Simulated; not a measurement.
# What LDA and r²SCAN cost for BiSe

The system is a crystal of composition BiSe. A run at the r²SCAN level (2 atoms, 10×10×10 k mesh) took 11 s, on 2 threads of an Arm Neoverse V1. Every run below took under a minute.

Cell: 2 atoms, space group F-43m, edges of 4.804 Å, angles of 60°, 39.20 Å³ per atom. Single points with forces, stress and populations, run with an electronic-structure code. Settings: a 10×10×10 k mesh; no spin polarisation. Each one ran with 2 threads of an Arm Neoverse V1.
- LDA (plane waves to 420 eV with PAW): 5.4 s; no gap, pressure −2.8 GPa
- PBEsol (plane waves to 420 eV with PAW): 4.9 s; no gap, pressure −1.8 GPa
- r²SCAN (plane waves to 500 eV with PAW; also fields on a grid): 11 s; no gap, pressure −0.8 GPa

No ratio to LDA is drawn for r²SCAN, since the runs differ in settings.

The r²SCAN run was launched with `dft run input.yaml --threads 2 --pin off --max-ram 2662MiB --backend cpu --events-out ev --progress --plain --runs-dir out`.

Times are wall-clock times, each measured once on a shared host, where other jobs can slow it. The times of the program are those of a development build of December 2026. The results hold for the settings shown, and need not be converged.
